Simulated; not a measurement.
C5H9NOS at 2 levels of theory: results, times and hardware

C5H9NOS (SMILES CC=C(O)CC(=N)S) has 17 atoms, and is taken here as neutral and with spin multiplicity 1. A run at the r²SCAN-D4/def2-SVP level (161 basis functions) finished in 2.0 s, on 2 threads of an Intel Xeon Gold 6455B (Sapphire Rapids). Every run below took under ten seconds.

Neighbour distances include: C–S 1.78 Å, C–O 1.36 Å, C–N 1.25 Å, C–C 1.33 to 1.52 Å. Single points, run with an electronic-structure code. Hardware for each run: 2 threads of an Intel Xeon Gold 6455B (Sapphire Rapids).

Method     Basis                     Energy (hartree)  HOMO–LUMO gap (eV)  Wall time  Notes
r²SCAN-D4  def2-SVP (161 functions)  −723.51731        3.72                2.0 s      no search from other starts
HF         STO-3G (53 functions)     −712.95379        –                   0.32 s

No ratio is drawn from the two times, since the runs differ in settings.

The r²SCAN-D4/def2-SVP run was launched with:
    dft run input.yaml --threads 2 --pin off --max-ram 5220MiB --events-out events.jsonl --progress --plain --runs-dir runs

Each time is the wall time of a single run on a host shared with other jobs, which makes it rough. The program was a development build of December 2026, and later builds may differ in speed. Unless noted, its times include a search for a lower state from other starts. Results belong to these settings; their convergence is not shown here.
